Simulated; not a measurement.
# BaRh2B2 at 2 levels of theory: results, times and hardware

The system is a crystal of composition BaRh2B2. A run at the r²SCAN level (5 atoms, 8×8×6 k mesh) took 24 s, on 1 thread of an Arm Neoverse V1. Every run below took under a minute.

Starting cell: 5 atoms, space group P4/mmm, edges of 3.985, 3.985 and 5.287 Å, angles of 90°, 16.79 Å³ per atom. Relaxation of cell and atoms, run with an electronic-structure code. Settings: plane waves to 420 eV with PAW; a 4×4×3 k mesh; no spin polarisation. PBE took 22 s on 1 thread of an Arm Neoverse V1. Result: relaxed volume 20.39 Å³/atom, no gap.

Another cell: 5 atoms, space group P4/mmm, edges of 3.946, 3.946 and 5.565 Å, angles of 90°, 17.34 Å³ per atom. Single point with forces and stress, computed with an electronic-structure code. Settings: plane waves to 500 eV with PAW; an 8×8×6 k mesh; no spin polarisation. r²SCAN took 24 s on 1 thread of an Arm Neoverse V1. Result: no gap, pressure −1.5 GPa, largest force 0.106 eV/Å.

The r²SCAN run was launched with `dft run input.yaml --threads 1 --pin off --max-ram 2560MiB --backend cpu --events-out ev --progress --plain --runs-dir out`.

Each time is the wall time of a single run on a host shared with other jobs, which makes it rough. The program was a development build of December 2026, and later builds may differ in speed. The results hold for the settings shown, and need not be converged.
